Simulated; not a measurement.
# The cost of calculations on C4H6BNO3

C4H6BNO3 (SMILES O=C1NC=CC1B(O)O) has 15 atoms, and is taken here as neutral and with spin multiplicity 1. A run at the CCSD(T)/def2-SVP level (156 basis functions) needed 35 s, on 4 threads of an Intel Xeon Platinum 8488C (Sapphire Rapids).

Neighbour distances include: C–O 1.22 Å, C–N 1.38 to 1.40 Å, B–O 1.35 to 1.36 Å, C–C 1.35 to 1.52 Å. Single points, computed with an electronic-structure code. Hardware for each run: 4 threads of an Intel Xeon Platinum 8488C (Sapphire Rapids).

| Method | Basis | Energy (hartree) | Correlation energy (hartree) | Wall time | Notes |
| --- | --- | --- | --- | --- | --- |
| MP2 | def2-TZVPP (363 functions) | −460.63239 | −1.63465 | 10 s | 9 frozen orbitals |
| CCSD(T) | def2-SVP (156 functions) | −459.86778 | −1.40418 | 35 s | 9 frozen orbitals |

No ratio is drawn from the two times, since the runs differ in settings.

Another geometry was used too. Neighbour distances include: C–O 1.22 Å, C–N 1.36 to 1.39 Å, B–O 1.33 to 1.34 Å, C–C 1.33 to 1.50 Å. Single point, run with an electronic-structure code. Settings: def2-SVP (156 functions); no search from other starts. r²SCAN-D4 took 1.6 s on 4 threads of an Intel Xeon Platinum 8488C (Sapphire Rapids). Result: energy −460.85033 hartree.

The CCSD(T)/def2-SVP run was launched with `dft run input.yaml --threads 4 --pin off --max-ram 7830MiB --events-out events.jsonl --progress --plain --runs-dir runs`.

Times are wall-clock times, each measured once on a shared host, where other jobs can slow it. The program was a development build of December 2026, and later builds may differ in speed. Unless noted, its times include a search for a lower state from other starts. The results hold for the settings shown, and need not be converged.
